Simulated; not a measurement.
# What B3LYP5 and PBE-QIDH cost for CH9N3OSn

CH9N3OSn has 15 atoms, and is taken here with a charge of −1 and with spin multiplicity 2. A run at the PBE-QIDH/def2-TZVPP level (331 basis functions) took 40 s, on 4 threads of an Arm Neoverse V1. Every run below took under a minute.

Neighbour distances include: Sn–O 1.96 Å, Sn–N 2.00 to 2.02 Å, C–O 1.41 Å, N–H 1.01 Å. Single points, computed with an electronic-structure code. Settings: unrestricted. Each run used 4 threads of an Arm Neoverse V1.

| Method | Basis | Energy (hartree) | Wall time | Notes |
| --- | --- | --- | --- | --- |
| B3LYP5 | x2c-TZVPPall (341 functions) | −6459.64371 | 27 s | also forces |
| PBE-QIDH | def2-TZVPP (331 functions) | −496.87374 | 40 s | 9 frozen orbitals; core potential |

No ratio is drawn from the two times, since the runs differ in settings.

The PBE-QIDH/def2-TZVPP run was launched with `dft run in.yaml --threads 4 --pin off --events-out ev --progress --plain --max-ram 11315MiB`.

Times are wall-clock times, each measured once on a shared host, where other jobs can slow it. The times of the program are those of a development build of December 2026. Unless noted, its times include a search for a lower state from other starts. The results hold for the settings shown, and need not be converged.
